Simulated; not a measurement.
# C4H9B2F at 2 levels of theory: results, times and hardware

C4H9B2F (SMILES C=C(C)BCBF) has 16 atoms, and is taken here as neutral and with spin multiplicity 3, which need not be its ground state. A run at the CCSD(T)/def2-SVP level (143 basis functions) needed 2.2 min, on 4 threads of an Arm Neoverse V1. Every run below took under five minutes.

Neighbour distances include: B–F 1.33 Å, C–C 1.46 to 1.50 Å, B–C 1.55 to 1.58 Å, C–H 1.10 to 1.11 Å. Single points, computed with an electronic-structure code. Settings: unrestricted. Each one ran with 4 threads of an Arm Neoverse V1.
- MP2 (def2-TZVPP, 343 functions; 7 frozen orbitals): 14 s; energy −306.69471 hartree, correlation energy −1.07213 hartree
- CCSD(T) (def2-SVP, 143 functions; 7 frozen orbitals): 2.2 min; energy −306.23867 hartree, correlation energy −0.96333 hartree

No cost ratio is given, since the runs differ in settings.

The CCSD(T)/def2-SVP run was launched with `dft run input.yaml --threads 4 --pin off --max-ram 7830MiB --events-out events.jsonl --progress --plain --runs-dir runs`.

Each time is the wall time of a single run on a host shared with other jobs, which makes it rough. The times of the program are those of a development build of December 2026. Unless noted, its times include a search for a lower state from other starts. Results belong to these settings; their convergence is not shown here.
